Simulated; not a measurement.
# What r²SCAN and BHLYP cost for MoHO2Cl2F

MoHO2Cl2F (SMILES [O]=[Mo]([OH])([F])([Cl])[Cl]) has 7 atoms, and is taken here as neutral and with spin multiplicity 3, which need not be its ground state. A run at the BHLYP-D4/def2-TZVPP level (247 basis functions) took 26 s, on 4 threads of an Arm Neoverse V1. Every run below took under a minute.

Neighbour distances: Mo–Cl 2.42 to 2.43 Å, Mo–F 1.90 Å, Mo–O 1.63 to 1.73 Å, O–H 0.96 Å. Single points, computed with an electronic-structure code. Settings: unrestricted. Each run used 2 threads of an Arm Neoverse V2.

| Method | Basis | Energy (hartree) | Wall time | Notes |
| --- | --- | --- | --- | --- |
| r²SCAN-D4 | def2-SVP (114 functions) | −1238.97270 | 8.1 s | no search from other starts; core potential |
| HF | STO-3G (61 functions) | −5091.56846 | 15 s |  |

No ratio is drawn from the two times, since the runs differ in settings.

Another geometry was used too. Neighbour distances: Mo–Cl 2.28 to 2.29 Å, Mo–F 1.85 Å, Mo–O 1.64 to 1.85 Å, O–H 0.96 Å. Single point with forces, run with an electronic-structure code. Settings: def2-TZVPP (247 functions); unrestricted; core potential. BHLYP-D4 took 26 s on 4 threads of an Arm Neoverse V1. Result: energy −1239.51427 hartree, dipole 3.65 D.

The BHLYP-D4/def2-TZVPP run was launched with `dft run in.yaml --threads 4 --pin off --events-out ev --progress --plain --max-ram 10444MiB`.

Each time is the wall time of a single run on a host shared with other jobs, which makes it rough. The times of the program are those of a development build of December 2026. Unless noted, its times include a search for a lower state from other starts. The results hold for the settings shown, and need not be converged.
